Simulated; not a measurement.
# What BLYP and CCSD(T) cost for C2H8GaN

C2H8GaN has 12 atoms, and is taken here as neutral and with spin multiplicity 1. A run at the CCSD(T)/def2-TZVPP level (253 basis functions) finished in 3.3 min, on 4 threads of an Arm Neoverse V2. Every run below took under five minutes.

Neighbour distances include: Ga–N 2.13 Å, Ga–C 1.97 Å, C–N 1.45 to 1.50 Å, Ga–H 1.57 Å. Single points, run with an electronic-structure code. Hardware for each run: 4 threads of an Arm Neoverse V2.

| Method | Basis | Energy (hartree) | Correlation energy (hartree) | HOMO–LUMO gap (eV) | Dipole (D) | Wall time | Notes |
| --- | --- | --- | --- | --- | --- | --- | --- |
| BLYP-D4 | def2-TZVPP (253 functions) | −2060.66366 | – | 4.53 | – | 2.2 s |  |
| revPBE-D4 | def2-TZVPP (253 functions) | −2060.49245 | – | 4.62 | – | 2.3 s |  |
| B97M-V | def2-TZVPP (253 functions) | −2060.27577 | – | 4.96 | – | 11 s |  |
| r²SCAN-D4 | def2-TZVPP (253 functions) | −2060.55855 | – | 5.13 | 3.03 | 5.5 s | also forces |
| HSE06-D4 | def2-TZVPP (253 functions) | −2060.22868 | – | 5.75 | – | 3.4 s |  |
| PBE0-D4 | def2-TZVPP (253 functions) | −2060.23817 | – | 6.51 | – | 3.2 s |  |
| r²SCANh-D4 | def2-TZVPP (253 functions) | −2060.54203 | – | 5.83 | – | 6.0 s |  |
| B2PLYP | def2-TZVPP (253 functions) | −2060.15931 | – | – | – | 6.0 s | 12 frozen orbitals |
| MP2 | def2-QZVPP (500 functions) | −2059.24407 | −1.09541 | – | – | 29 s | 12 frozen orbitals |
| RPA@PBE | def2-TZVPP (253 functions) | −2059.37249 | −1.33236 | – | – | 5.5 s | 12 frozen orbitals |
| CCSD(T) | def2-TZVPP (253 functions) | −2058.97999 | −0.87819 | – | – | 3.3 min | 12 frozen orbitals |

At the same numerical settings on the same kind of machine, B2PLYP/def2-TZVPP took about 2.7 times as long as BLYP-D4/def2-TZVPP, RPA@PBE/def2-TZVPP about 2.4 times and CCSD(T)/def2-TZVPP about 87 times. No ratio to BLYP-D4/def2-TZVPP is drawn for r²SCAN-D4/def2-TZVPP or MP2/def2-QZVPP, since the runs differ in settings.

The CCSD(T)/def2-TZVPP run was launched with `dft run in.yaml --threads 4 --pin off --events-out ev --progress --plain --max-ram 10444MiB`.

Each time is the wall time of a single run on a shared host, where other jobs can slow it. The times of the program are those of a development build of December 2026. Unless noted, its times include a search for a lower state from other starts. Results belong to these settings; their convergence is not shown here.
